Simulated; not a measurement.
# How long does r²SCAN take for CH7NSi?

CH7NSi (SMILES [CH2][NH2+][SiH3]) has 10 atoms, and is taken here with a charge of +1 and with spin multiplicity 2. A run at the r²SCAN-D4/def2-SVP level (81 basis functions) finished in 1.4 s, on 2 threads of an Intel Xeon Platinum 8375C (Ice Lake). Every run below took under ten seconds.

Neighbour distances include: Si–N 1.99 Å, C–N 1.41 Å, Si–H 1.45 to 1.46 Å, N–H 1.02 Å. Single points, run with an electronic-structure code. Settings: unrestricted. Each run used 2 threads of an Intel Xeon Platinum 8375C (Ice Lake).
- r²SCAN-D4 (def2-SVP, 81 functions; no search from other starts): 1.4 s; energy −385.99407 hartree
- HF (STO-3G, 26 functions): 0.12 s; energy −380.62901 hartree

No cost ratio is given, since the runs differ in settings.

The r²SCAN-D4/def2-SVP run was launched with `dft run input.yaml --threads 2 --pin off --max-ram 4350MiB --events-out events.jsonl --progress --plain --runs-dir runs`.

Times are wall-clock times, each measured once on a shared host, where other jobs can slow it. The program was a development build of December 2026, and later builds may differ in speed. Unless noted, its times include a search for a lower state from other starts. Results belong to these settings; their convergence is not shown here.
